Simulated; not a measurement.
# How long does MP2 take for NaSiNHOF?

NaSiNHOF has 6 atoms, and is taken here as neutral and with spin multiplicity 1. A run at the MP2/def2-TZVPP level (181 basis functions) finished in 14 s, on 1 thread of an Intel Xeon at 2.5 GHz (Skylake/Cascade Lake). Every run below took under a minute.

Neighbour distances include: Na–Si 2.89 Å, Si–F 1.70 Å, Si–O 1.53 Å, Si–N 1.65 Å. Single points, run with an electronic-structure code. Each run used 1 thread of an Intel Xeon at 2.5 GHz (Skylake/Cascade Lake).
- PBE0 (def2-TZVPD, 204 functions; also forces): 23 s; energy −682.00292 hartree, HOMO–LUMO gap 5.24 eV, dipole 10.15 D
- MP2 (def2-TZVPP, 181 functions; 9 frozen orbitals): 14 s; energy −681.35495 hartree, correlation energy −0.98639 hartree
- CCSD(T) (def2-SVP, 80 functions; 9 frozen orbitals): 14 s; energy −680.56732 hartree, correlation energy −0.66548 hartree

No ratio to PBE0/def2-TZVPD is drawn for MP2/def2-TZVPP or CCSD(T)/def2-SVP, since the runs differ in settings.

Another geometry was used too. Neighbour distances include: Na–Si 2.75 Å, Si–F 1.71 Å, Si–O 1.51 Å, Si–N 1.65 Å. Single point, run with an electronic-structure code. Settings: def2-SVP (80 functions); no search from other starts. r²SCAN-D4 took 5.1 s on 1 thread of an Intel Xeon at 2.5 GHz (Skylake/Cascade Lake). Result: energy −681.84036 hartree.

The MP2/def2-TZVPP run was launched with `dft run input.yaml --threads 1 --pin off --max-ram 2610MiB --events-out events.jsonl --progress --plain --runs-dir runs`.

Each time is the wall time of a single run on a shared host, where other jobs can slow it. The program was a development build of December 2026, and later builds may differ in speed. Unless noted, its times include a search for a lower state from other starts. The results hold for the settings shown, and need not be converged.
